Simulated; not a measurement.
# Ba2In2SbH3: results and run times by method

The system is a crystal of composition Ba2In2SbH3. A run at the r²SCAN level (8 atoms, 12×12×12 k mesh) needed 3.8 min, on 1 thread of an Arm Neoverse V1. Every run below took under ten minutes.

Cell: 8 atoms, space group R-3m, edges of 11.747 Å, angles of 22.3°, 25.65 Å³ per atom. Single points with forces and stress, run with an electronic-structure code. Settings: a 12×12×12 k mesh; no spin polarisation. Each run used 1 thread of an Arm Neoverse V1.
- PBE (plane waves to 420 eV with PAW; also bands on a path, DOS, Bader charges, populations and fields on a grid): 7.6 min; no gap, pressure 0.0 GPa, largest force 0.010 eV/Å
- r²SCAN (plane waves to 500 eV with PAW): 3.8 min; no gap, pressure −0.5 GPa, largest force 0.082 eV/Å

No cost ratio is given, since the runs differ in settings.

The r²SCAN run was launched with `dft run input.yaml --threads 1 --pin off --max-ram 2560MiB --backend cpu --events-out ev --progress --plain --runs-dir out`.

Each time is the wall time of a single run on a shared host, where other jobs can slow it. The program was a development build of December 2026, and later builds may differ in speed. The results hold for the settings shown, and need not be converged.
